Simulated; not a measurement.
The cost of calculations on AlBSiHO

AlBSiHO (SMILES [O][B][AlH][Si]) has 5 atoms, and is taken here as neutral and with spin multiplicity 2. A run at the r²SCAN-D4/def2-SVP level (69 basis functions) took 4.5 s, on 1 thread of an Intel Xeon at 2.7 GHz. Every run below took under ten seconds.

Neighbour distances: Al–Si 2.40 Å, Al–B 2.12 Å, B–O 1.20 Å, Al–H 1.61 Å. Single points, run with an electronic-structure code. Settings: unrestricted. Hardware for each run: 1 thread of an Intel Xeon at 2.7 GHz.

Method     Basis                    Energy (hartree)  Wall time  Notes
r²SCAN-D4  def2-SVP (69 functions)  −632.18263        4.5 s      no search from other starts
HF         STO-3G (29 functions)    −623.35037        1.3 s

No ratio is drawn from the two times, since the runs differ in settings. ⟨S²⟩ of the unrestricted determinant reaches 1.05, against 0.75 for a pure spin state.

The r²SCAN-D4/def2-SVP run was launched with:
    dft run input.yaml --threads 1 --pin off --max-ram 2610MiB --events-out events.jsonl --progress --plain --runs-dir runs

Times are wall-clock times, each measured once on a host shared with other jobs, which makes it rough. The times of the program are those of a development build of December 2026. Unless noted, its times include a search for a lower state from other starts. Results belong to these settings; their convergence is not shown here.
